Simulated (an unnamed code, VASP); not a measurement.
# How long does r²SCAN take for La2AlGe3?

The system is a periodic cell of composition La2AlGe3. A run at the r²SCAN level (30 atoms, 3×3×3 k mesh) took 29 s in the unnamed code, on 8 threads of an Intel Xeon 6975P-C (Granite Rapids).

Cell: 30 atoms, space group Imm2, edges of 9.842, 9.998 and 9.998 Å, angles of 92.4°, 118.1° and 118.1°, 23.98 Å³ per atom. Single point with forces and stress, run with the unnamed code. Settings: plane waves to 500 eV with PAW; a 3×3×3 k mesh; no spin polarisation. r²SCAN took 29 s on 8 threads of an Intel Xeon 6975P-C (Granite Rapids). Result: no gap, pressure 0.0 GPa, largest force 0.052 eV/Å.

Another cell: 30 atoms, space group Imm2, edges of 9.615, 9.742 and 10.031 Å, angles of 118.5°, 118.1° and 91°, 23.07 Å³ per atom. Single point with forces, stress and fields on a grid, computed with VASP 6.6.1. Settings: plane waves to 500 eV with PAW (Al, Ge_d, La); a 3×3×3 k mesh; no spin polarisation; PBEsol+U (U = 5 eV on La). Result: no gap, pressure 0.7 GPa, largest force 0.045 eV/Å.

The r²SCAN run was launched with `dft run input.yaml --threads 8 --pin off --max-ram 14336MiB --backend cpu --events-out ev --progress --plain --runs-dir out`.

Times are wall-clock times, each measured once on a host shared with other jobs, which makes it rough. The times of the unnamed code are those of a development build of December 2026. The results hold for the settings shown, and need not be converged.
